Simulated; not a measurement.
# What r²SCAN and CCSD(T) cost for C7H8

C7H8 (SMILES C#CCC(C)C#C) has 15 atoms, and is taken here as neutral and with spin multiplicity 1. A run at the CCSD(T)/def2-SVP level (138 basis functions) needed 52 s, on 2 threads of an Arm Neoverse V1. Every run below took under a minute.

Neighbour distances: C–C 1.22 to 1.56 Å, C–H 1.08 to 1.11 Å. Single points, run with an electronic-structure code. Each run used 2 threads of an Arm Neoverse V1.

| Method | Basis | Energy (hartree) | Correlation energy (hartree) | Wall time | Notes |
| --- | --- | --- | --- | --- | --- |
| MP2 | def2-TZVPP (329 functions) | −270.82127 | −1.12329 | 17 s | 7 frozen orbitals |
| CCSD(T) | def2-SVP (138 functions) | −270.42798 | −1.02637 | 52 s | 7 frozen orbitals |

No ratio is drawn from the two times, since the runs differ in settings.

Another geometry was used too. Neighbour distances: C–C 1.20 to 1.54 Å, C–H 1.05 to 1.10 Å. Single point, run with an electronic-structure code. Settings: def2-SVP (138 functions); no search from other starts. r²SCAN-D4 took 3.6 s on 2 threads of an Arm Neoverse V1. Result: energy −271.04309 hartree, HOMO–LUMO gap 6.84 eV.

The CCSD(T)/def2-SVP run was launched with `dft run input.yaml --threads 2 --pin off --max-ram 5220MiB --events-out events.jsonl --progress --plain --runs-dir runs`.

Times are wall-clock times, each measured once on a shared host, where other jobs can slow it. The program was a development build of December 2026, and later builds may differ in speed. Unless noted, its times include a search for a lower state from other starts. The results hold for the settings shown, and need not be converged.
